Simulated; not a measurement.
# What HF and r²SCAN cost for CH4ClSi2

CH4ClSi2 (SMILES [Cl].[SiH][CH][SiH2]) has 8 atoms, and is taken here as neutral and with spin multiplicity 2. A run at the r²SCAN-D4/def2-SVP level (88 basis functions) finished in 1.8 s, on 2 threads of an Intel Xeon 6975P-C (Granite Rapids). Every run below took under ten seconds.

Neighbour distances: Si–C 1.78 to 1.81 Å, Si–H 1.46 to 1.47 Å, C–H 1.14 Å. No bond of normal length joins CH4Si2 and Cl, which come within 1.86 Å. Single points, computed with an electronic-structure code. Settings: unrestricted. Hardware for each run: 2 threads of an Intel Xeon 6975P-C (Granite Rapids).
- r²SCAN-D4 (def2-SVP, 88 functions; no search from other starts): 1.8 s; energy −1079.07415 hartree
- HF (STO-3G, 36 functions): 1.5 s; energy −1065.30126 hartree

No ratio is drawn from the two times, since the runs differ in settings. ⟨S²⟩ of the unrestricted determinant reaches 2.27, against 0.75 for a pure spin state.

The r²SCAN-D4/def2-SVP run was launched with `dft run input.yaml --threads 2 --pin off --max-ram 4350MiB --events-out events.jsonl --progress --plain --runs-dir runs`.

Times are wall-clock times, each measured once on a shared host, where other jobs can slow it. The program was a development build of December 2026, and later builds may differ in speed. Unless noted, its times include a search for a lower state from other starts. The results hold for the settings shown, and need not be converged.
